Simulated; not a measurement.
# How long does CCSD(T) take for Be5Te4?

Be5Te4 has 9 atoms, and is taken here as neutral and with spin multiplicity 1. A run at the CCSD(T)/def2-SVP level (149 basis functions) needed 1.8 min, on 4 threads of an AMD EPYC 7B13 (Zen 3), building on an earlier run.

Neighbour distances: Be–Te 2.34 to 2.43 Å, Be–Be 2.03 Å. Single points, computed with an electronic-structure code. Settings: no search from other starts; core potential; started from an earlier run. Each run used 4 threads of an AMD EPYC 7B13 (Zen 3).

| Method | Basis | Energy (hartree) | Correlation energy (hartree) | HOMO–LUMO gap (eV) | Dipole (D) | Wall time | Notes |
| --- | --- | --- | --- | --- | --- | --- | --- |
| PBE-D4 | def2-TZVP (295 functions) | −1145.98522 | – | 1.27 | 1.03 | 7.0 s | also forces |
| r²SCAN-D4 | def2-TZVP (295 functions) | −1146.52058 | – | 1.59 | – | 11 s |  |
| B3LYP-D4 | def2-TZVP (295 functions) | −1146.52922 | – | 2.53 | – | 13 s |  |
| HSE06-D4 | def2-TZVP (295 functions) | −1146.07630 | – | 2.02 | – | 12 s |  |
| PBE0-D4 | def2-TZVP (295 functions) | −1146.09001 | – | 2.74 | – | 14 s |  |
| MP2 | def2-TZVP (295 functions) | −1143.69424 | −2.22245 | – | – | 17 s | 16 frozen orbitals |
| CCSD(T) | def2-SVP (149 functions) | −1142.03810 | −0.68822 | – | – | 1.8 min | 16 frozen orbitals |

No ratio to PBE-D4/def2-TZVP is drawn for the higher levels, since the runs differ in settings.

The CCSD(T)/def2-SVP run was launched with `dft run in.yaml --threads 4 --pin off --events-out ev --progress --plain --max-ram 4787MiB`.

Times are wall-clock times, each measured once on a host shared with other jobs, which makes it rough. The times of the program are those of a development build of December 2026. Results belong to these settings; their convergence is not shown here.
